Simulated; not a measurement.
# The cost of calculations on AlNH3OF

AlNH3OF has 7 atoms, and is taken here with a charge of −1 and with spin multiplicity 2. A run at the MP2/def2-TZVP level (148 basis functions) needed 4.8 s, on 1 thread of an Arm Neoverse V2.

Neighbour distances include: Al–F 1.72 Å, Al–O 1.78 Å, Al–N 1.86 Å, O–H 0.96 Å. Single points, run with an electronic-structure code. Settings: def2-TZVP (148 functions); unrestricted. Hardware for each run: 1 thread of an Arm Neoverse V2.

| Method | Energy (hartree) | Correlation energy (hartree) | Wall time | Notes |
| --- | --- | --- | --- | --- |
| PBE | −473.95953 | – | 5.4 s |  |
| HF | −472.68514 | – | 3.3 s |  |
| B3LYP | −474.36518 | – | 7.2 s |  |
| MP2 | −473.47160 | −0.78646 | 4.8 s | 8 frozen orbitals |

No ratio to PBE is drawn for B3LYP or MP2, because of searches for a lower state.

The MP2 run was launched with `dft run run.yaml --threads 1 --pin off --max-ram 3480MiB --events-out events.jsonl --progress --plain --runs-dir runs`.

Each time is the wall time of a single run on a host shared with other jobs, which makes it rough. The program was a development build of December 2026, and later builds may differ in speed. Unless noted, its times include a search for a lower state from other starts. The results hold for the settings shown, and need not be converged.
